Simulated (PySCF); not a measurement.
[The picture that belongs here is missing.]

This is the computed harmonic infrared spectrum of singlet IrH₃, Lorentzian lines of 4 cm⁻¹ full width. These are results of PySCF, PBE0, basis Ir def2-TZVP with ECP60, H def2-TZVP (scalar-relativistic core potentials, no spin–orbit coupling, density fitting), not measurements.

Task: Which bands make it up, and how are they assigned?

Result: In C3v symmetry, counting bands above 1 % of the strongest: 749 cm⁻¹ (e, bend, 3.8 km/mol); 754 cm⁻¹ (a1, bend, 16 km/mol); 2431 cm⁻¹ (e, stretch, 67 km/mol); 2474 cm⁻¹ (a1, stretch, 1.5 km/mol). Bands closer than the line width merge.

With an element this heavy the missing spin–orbit coupling can shift these numbers.

Timing: the PySCF run behind this (4 atoms in its input) took 4.1 s on 4 threads (processor not recorded).
